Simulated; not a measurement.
# The cost of calculations on H3OCl2

H3OCl2 (SMILES ClCl.[OH3+]) has 6 atoms, and is taken here with a charge of +1 and with spin multiplicity 1. A run at the CCSD(T)/def2-TZVPPD level (193 basis functions) took 51 s, on 2 threads of an Arm Neoverse V1. Every run below took under a minute.

Neighbour distances: Cl–Cl 1.98 Å, O–H 0.97 to 1.04 Å. No bond of normal length joins H3O and Cl2, which come within 1.86 Å. Single points, computed with an electronic-structure code. Each one ran with 2 threads of an Arm Neoverse V1.

| Method | Basis | Energy (hartree) | Correlation energy (hartree) | HOMO–LUMO gap (eV) | Wall time | Notes |
| --- | --- | --- | --- | --- | --- | --- |
| PBE-D4 | def2-TZVPPD (193 functions) | −996.70586 | – | – | 2.5 s |  |
| revPBE-D4 | def2-TZVPPD (193 functions) | −996.97680 | – | – | 2.1 s |  |
| B97M-V | def2-TZVPPD (193 functions) | −996.88434 | – | – | 8.5 s |  |
| r²SCAN-D4 | def2-TZVPPD (193 functions) | −997.05360 | – | – | 4.1 s |  |
| HF | STO-3G (26 functions) | −984.45433 | – | – | 0.10 s |  |
| B3LYP-D4 | def2-TZVPPD (193 functions) | −997.19054 | – | – | 3.3 s |  |
| PBE0-D4 | def2-TZVPPD (193 functions) | −996.77393 | – | 5.58 | 3.1 s |  |
| ωB97M-V | def2-TZVPPD (193 functions) | −997.07616 | – | – | 8.5 s |  |
| B2PLYP | def2-TZVPPD (193 functions) | −996.84291 | – | – | 5.5 s | 11 frozen orbitals |
| MP2 | def2-QZVPPD (323 functions) | −996.07227 | −0.70534 | – | 13 s | 11 frozen orbitals |
| CCSD(T) | def2-TZVPPD (193 functions) | −996.05305 | −0.71485 | – | 51 s | 11 frozen orbitals |

On like hardware and at like settings, ωB97M-V/def2-TZVPPD took about 3.3 times as long as PBE-D4/def2-TZVPPD, B2PLYP/def2-TZVPPD about 2.2 times and CCSD(T)/def2-TZVPPD about 20 times. No ratio to PBE-D4/def2-TZVPPD is drawn for MP2/def2-QZVPPD, since the runs differ in settings.

The CCSD(T)/def2-TZVPPD run was launched with `dft run in.yaml --threads 2 --pin off --events-out ev --progress --plain --max-ram 5222MiB`.

Times are wall-clock times, each measured once on a host shared with other jobs, which makes it rough. The program was a development build of December 2026, and later builds may differ in speed. Unless noted, its times include a search for a lower state from other starts. The results hold for the settings shown, and need not be converged.
